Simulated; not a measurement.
# C5H5ClF4O3Ti at 2 levels of theory: results, times and hardware

C5H5ClF4O3Ti has 19 atoms, and is taken here with a charge of −1 and with spin multiplicity 2. A run at the B2PLYP/cc-pVDZ level (254 basis functions) took 2.2 min, on 11 threads of an AMD EPYC 7R13 (Zen 3). Every run below took under five minutes.

Neighbour distances include: Ti–Cl 2.07 Å, Ti–F 1.74 Å, Ti–O 1.60 to 2.07 Å, C–F 1.17 to 1.23 Å. No bond of normal length joins C5H3ClF4O3Ti, H and H, which come within 1.34 Å. The geometry need not be a minimum. Single point, computed with an electronic-structure code. Settings: def2-mTZVPP (348 functions); unrestricted. ωB97 took 22 s on one NVIDIA H100 GPU and 11 threads of an AMD EPYC 7R13 (Zen 3). Result: energy −2127.79372 hartree.

⟨S²⟩ of the unrestricted determinant reaches 1.17, against 0.75 for a pure spin state.

Another geometry was used too. Neighbour distances include: Ti–Cl 2.21 Å, Ti–F 1.75 Å, Ti–O 1.78 to 2.07 Å, C–F 1.33 Å. Single point with forces, computed with an electronic-structure code. Settings: cc-pVDZ (254 functions); unrestricted. B2PLYP (22 frozen orbitals) took 2.2 min on 11 threads of an AMD EPYC 7R13 (Zen 3). Result: energy −2127.62471 hartree.

The B2PLYP/cc-pVDZ run was launched with `dft run in.yaml --threads 11 --pin off --events-out ev --progress --plain --max-ram 174080MiB --backend cpu`.

Each time is the wall time of a single run on a host shared with other jobs, which makes it rough. The times of the program are those of a development build of December 2026. Unless noted, its times include a search for a lower state from other starts. Results belong to these settings; their convergence is not shown here.
